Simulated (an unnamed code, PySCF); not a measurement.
C5H7FO2S at 3 levels of theory: results, times and hardware

C5H7FO2S (SMILES O=S1(=O)CC=C(CF)C1) has 16 atoms, and is taken here as neutral and with spin multiplicity 1. NMR calculation at the B3LYP/pcSseg-1 level (195 basis functions), in PySCF.

Neighbour distances include: S–O 1.44 Å, C–S 1.83 to 1.84 Å, C–F 1.37 Å, C–C 1.33 to 1.50 Å. Single points, computed with the unnamed code. Each one ran with 4 threads of an Arm Neoverse V1.

Method     Basis                     Energy (hartree)  Wall time  Notes
r²SCAN-D4  def2-SVP (165 functions)  −842.41998        3.3 s      no search from other starts
HF         STO-3G (56 functions)     −829.59399        0.30 s

No cost ratio is given, since the runs differ in settings.

Another geometry was used too. Neighbour distances include: S–O 1.43 to 1.44 Å, C–S 1.83 to 1.84 Å, C–F 1.37 Å, C–C 1.33 to 1.50 Å. NMR calculation, run with PySCF 2.14.0 (with in-house routines). Settings: pcSseg-1 (195 functions); density fitting; B3LYP. Result: mean C shielding 85.4 ppm, mean H shielding 27.43 ppm, HOMO–LUMO gap 6.98 eV.

The r²SCAN-D4/def2-SVP run was launched with:
    dft run input.yaml --threads 4 --pin off --max-ram 7830MiB --events-out events.jsonl --progress --plain --runs-dir runs

Times are wall-clock times, each measured once on a shared host, where other jobs can slow it. The unnamed code was a development build of December 2026, and later builds may differ in speed. Unless noted, its times include a search for a lower state from other starts. Results belong to these settings; their convergence is not shown here.
